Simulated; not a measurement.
CH7ClOSi2 at 8 levels of theory: results, times and hardware

CH7ClOSi2 (SMILES O[SiH2][SiH2]CCl) has 12 atoms, and is taken here as neutral and with spin multiplicity 1. A run at the CCSD(T)/def2-TZVPP level (286 basis functions) finished in 4.5 min, on 4 threads of an Arm Neoverse V1.

Neighbour distances include: Si–Si 2.35 Å, C–Cl 1.79 Å, Si–O 1.66 Å, Si–C 1.89 Å. Single points, run with an electronic-structure code. Each one ran with 4 threads of an Arm Neoverse V1.

Method     Basis                       Energy (hartree)  Correlation energy (hartree)  HOMO–LUMO gap (eV)  Dipole (D)  Wall time  Notes
PBE-D4     def2-TZVPP (286 functions)  −1156.22753       –                             5.00                1.44        3.3 s      also forces
r²SCAN-D4  def2-TZVPP (286 functions)  −1156.70492       –                             5.61                1.55        6.5 s      also forces
PBE0-D4    def2-TZVPP (286 functions)  −1156.33090       –                             7.09                –           4.6 s
ωB97M-V    def2-TZVPP (286 functions)  −1156.72851       –                             10.84               1.54        15 s       also forces
ωB97X-V    def2-TZVPP (286 functions)  −1156.65481       –                             11.38               –           10 s
B2PLYP     def2-TZVPP (286 functions)  −1156.38740       –                             –                   –           7.5 s      17 frozen orbitals
MP2        def2-QZVPP (534 functions)  −1155.25746       −0.92218                      –                   –           32 s       17 frozen orbitals
CCSD(T)    def2-TZVPP (286 functions)  −1155.25047       −0.95172                      –                   –           4.5 min    17 frozen orbitals

On like hardware and at like settings, r²SCAN-D4/def2-TZVPP took about 2.0 times as long as PBE-D4/def2-TZVPP, and ωB97M-V/def2-TZVPP about 4.5 times. No ratio to PBE-D4/def2-TZVPP is drawn for the other higher levels, since the runs differ in settings.

The CCSD(T)/def2-TZVPP run was launched with:
    dft run in.yaml --threads 4 --pin off --events-out ev --progress --plain --max-ram 10444MiB

Each time is the wall time of a single run on a host shared with other jobs, which makes it rough. The program was a development build of December 2026, and later builds may differ in speed. Unless noted, its times include a search for a lower state from other starts. Results belong to these settings; their convergence is not shown here.
